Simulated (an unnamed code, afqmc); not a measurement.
# Timings for Si2F: PBE, CCSD(T) and more

Si2F has 3 atoms, and is taken here as neutral and with spin multiplicity 2. A run at the CCSD(T)/def2-QZVPP level (197 basis functions) finished in 2.9 min in the unnamed code, on 4 threads of an Arm Neoverse V1.

Neighbour distances: Si–Si 2.13 Å, Si–F 1.59 Å. Single points, computed with the unnamed code.

| Method | Basis | Energy (hartree) | Correlation energy (hartree) | Wall time | Hardware | Notes |
| --- | --- | --- | --- | --- | --- | --- |
| PBE | cc-pVDZ (50 functions) | −678.37093 | – | 1.6 s | 1 thread, Arm Neoverse V2 | unrestricted |
| revPBE | cc-pVDZ (50 functions) | −678.60656 | – | 1.8 s | 1 thread, Arm Neoverse V2 | unrestricted |
| r²SCAN | cc-pVDZ (50 functions) | −678.65818 | – | 5.5 s | 1 thread, Arm Neoverse V2 | unrestricted |
| HF | cc-pVDZ (50 functions) | −677.22663 | – | 2.1 s | 1 thread, Arm Neoverse V2 | unrestricted |
| B3LYP | cc-pVDZ (50 functions) | −678.78639 | – | 2.4 s | 1 thread, Arm Neoverse V2 | unrestricted |
| PBE0 | cc-pVDZ (50 functions) | −678.41420 | – | 2.2 s | 1 thread, Arm Neoverse V2 | unrestricted |
| ωB97M-V | cc-pVDZ (50 functions) | −678.69244 | – | 8.5 s | 1 thread, Arm Neoverse V2 | unrestricted |
| B2PLYP | cc-pVDZ (50 functions) | −678.43180 | – | 4.0 s | 1 thread, Arm Neoverse V2 | 11 frozen orbitals; unrestricted |
| MP2 | def2-SVP (50 functions) | −677.31136 | −0.36293 | 1.3 s | 1 thread, Arm Neoverse V2 | no frozen orbitals; restricted open-shell |
| RPA@PBE | cc-pVDZ (50 functions) | −677.75432 | −0.56187 | 3.2 s | 1 thread, Arm Neoverse V2 | 11 frozen orbitals; unrestricted |
| CCSD | cc-pVDZ (50 functions) | −677.59275 | −0.36804 | 12 s | 1 thread, Arm Neoverse V2 | 11 frozen orbitals; unrestricted |
| CCSD(T) | cc-pVDZ (50 functions) | −677.60669 | −0.38198 | 12 s | 1 thread, Arm Neoverse V2 | 11 frozen orbitals; unrestricted |
| CCSD(T) | def2-TZVPP (115 functions) | −677.77422 | −0.48339 | 28 s | 1 × NVIDIA H100 + 2 threads, AMD EPYC 7R13 (Zen 3) | 11 frozen orbitals; unrestricted |
| CCSD(T) | def2-QZVPP (197 functions) | −677.83169 | −0.51923 | 2.9 min | 4 threads, Arm Neoverse V1 | 11 frozen orbitals; unrestricted |
| CCSDT(Q) | cc-pVDZ (50 functions) | −677.61015 | −0.38544 | 53 s | 1 thread, Arm Neoverse V2 | 11 frozen orbitals; unrestricted |

No ratio to PBE/cc-pVDZ is drawn for the higher levels, because of different hardware or settings or searches for a lower state. Some correlated runs don't start from the lowest Hartree–Fock determinant. ⟨S²⟩ of the unrestricted determinant reaches 1.09, against 0.75 for a pure spin state. CCSDT(Q)/cc-pVDZ lies 3.46 millihartree below CCSD(T)/cc-pVDZ. The T1 diagnostic reaches 0.054, so coupled cluster is less dependable here than usual.

The geometry is the same as above. Single point, run with afqmc (an in-house AFQMC program). Settings: cc-pVDZ (50 functions); unrestricted; 15 correlated electrons; integrals made beforehand. AFQMC/HF (phaseless, with the HF trial state; statistical error 3.42 millihartree) result: energy −677.60345 hartree.

The CCSD(T)/def2-QZVPP run was launched with `dft run in.yaml --threads 4 --pin off --events-out ev --progress --plain --max-ram 9574MiB`.

Each time is the wall time of a single run on a host shared with other jobs, which makes it rough. Other jobs may have used the GPU too. The times of the unnamed code are those of a development build of December 2026. Unless noted, its times include a search for a lower state from other starts. Results belong to these settings; their convergence is not shown here.
